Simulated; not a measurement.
# CH6AlClSi at 2 levels of theory: results, times and hardware

CH6AlClSi has 10 atoms, and is taken here as neutral and with spin multiplicity 1. A run at the r²SCAN-D4/def2-SVP level (98 basis functions) took 4.8 s, on 2 threads of an AMD EPYC (Zen 3). Every run below took under ten seconds.

Neighbour distances include: Si–Cl 2.18 Å, Al–Cl 2.24 Å, Al–Si 2.89 Å, Si–C 1.87 Å. Single points, run with an electronic-structure code. Each one ran with 2 threads of an AMD EPYC (Zen 3).

| Method | Basis | Energy (hartree) | Wall time | Notes |
| --- | --- | --- | --- | --- |
| r²SCAN-D4 | def2-SVP (98 functions) | −1033.42526 | 4.8 s | no search from other starts |
| HF | STO-3G (38 functions) | −1020.17031 | 0.97 s |  |

No ratio is drawn from the two times, since the runs differ in settings.

The r²SCAN-D4/def2-SVP run was launched with `dft run input.yaml --threads 2 --pin off --max-ram 4350MiB --events-out events.jsonl --progress --plain --runs-dir runs`.

Each time is the wall time of a single run on a shared host, where other jobs can slow it. The program was a development build of December 2026, and later builds may differ in speed. Unless noted, its times include a search for a lower state from other starts. The results hold for the settings shown, and need not be converged.
